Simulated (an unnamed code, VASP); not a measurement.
# The cost of calculations on Lu5N5

The system is a slab of composition Lu5N5. A run at the r²SCAN level (10 atoms, 6×6×1 shifted k mesh) took 2.2 h in VASP, with 1 MPI rank on an Intel Xeon (Emerald Rapids).

Starting cell: 10 atoms, edges of 3.325, 4.702 and 20.649 Å, angles of 90°. Relaxation of the atoms, computed with the unnamed code. Settings: plane waves to 420 eV with PAW (an earlier set); an 8×6×1 k mesh; no spin polarisation; PBEsol. Result: no gap.

Another structure of this composition: 10 atoms, edges of 3.282, 3.280 and 28.638 Å, angles of 90°, 90° and 60.7°. Single point with forces and stress, computed with VASP 6.6.1. Settings: plane waves to 580 eV with PAW (Lu, N); a 6×6×1 shifted k mesh; no spin polarisation. r²SCAN took 2.2 h with 1 MPI rank on an Intel Xeon (Emerald Rapids). Result: no gap, largest force 4.527 eV/Å.

The forces show that the atoms are well away from equilibrium. The time of r²SCAN includes a first step with PBE, which took 44 min.

Each step of the r²SCAN run was launched with `mpirun -np 1 vasp_std > vasp.out`.

Times are wall-clock times, each measured once on a shared host, where other jobs can slow it. The unnamed code was a development build of December 2026. Results belong to these settings; their convergence is not shown here.
